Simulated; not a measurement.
# The cost of calculations on CH2F2Si2

CH2F2Si2 (SMILES F[SiH](F)C=[Si]) has 7 atoms, and is taken here as neutral and with spin multiplicity 1. A run at the MP2/def2-TZVPP level (205 basis functions) took 3.3 s, on 1 thread of an AMD EPYC 9R45 (Zen 5).

Neighbour distances: Si–F 1.62 to 1.65 Å, Si–C 1.73 to 1.81 Å, Si–H 1.48 Å, C–H 1.10 Å. Single points, computed with an electronic-structure code. Each one ran with 1 thread of an AMD EPYC 9R45 (Zen 5).
- PBE0 (def2-TZVPD, 221 functions; also forces): 6.0 s; energy −817.69319 hartree, HOMO–LUMO gap 4.79 eV, dipole 2.37 D
- MP2 (def2-TZVPP, 205 functions; 13 frozen orbitals): 3.3 s; energy −816.84621 hartree, correlation energy −0.86904 hartree
- CCSD(T) (def2-SVP, 88 functions; 13 frozen orbitals): 3.3 s; energy −816.18352 hartree, correlation energy −0.72012 hartree

No ratio to PBE0/def2-TZVPD is drawn for MP2/def2-TZVPP or CCSD(T)/def2-SVP, since the runs differ in settings.

Another geometry was used too. Neighbour distances: Si–F 1.61 to 1.62 Å, Si–C 1.78 to 1.84 Å, Si–H 1.45 Å, C–H 1.08 Å. Single point, computed with an electronic-structure code. Settings: def2-SVP (88 functions); no search from other starts. r²SCAN-D4 took 0.98 s on 1 thread of an AMD EPYC 9R45 (Zen 5). Result: energy −817.50365 hartree, HOMO–LUMO gap 2.68 eV.

The MP2/def2-TZVPP run was launched with `dft run input.yaml --threads 1 --pin off --max-ram 2610MiB --events-out events.jsonl --progress --plain --runs-dir runs`.

Each time is the wall time of a single run on a host shared with other jobs, which makes it rough. The times of the program are those of a development build of December 2026. Unless noted, its times include a search for a lower state from other starts. Results belong to these settings; their convergence is not shown here.
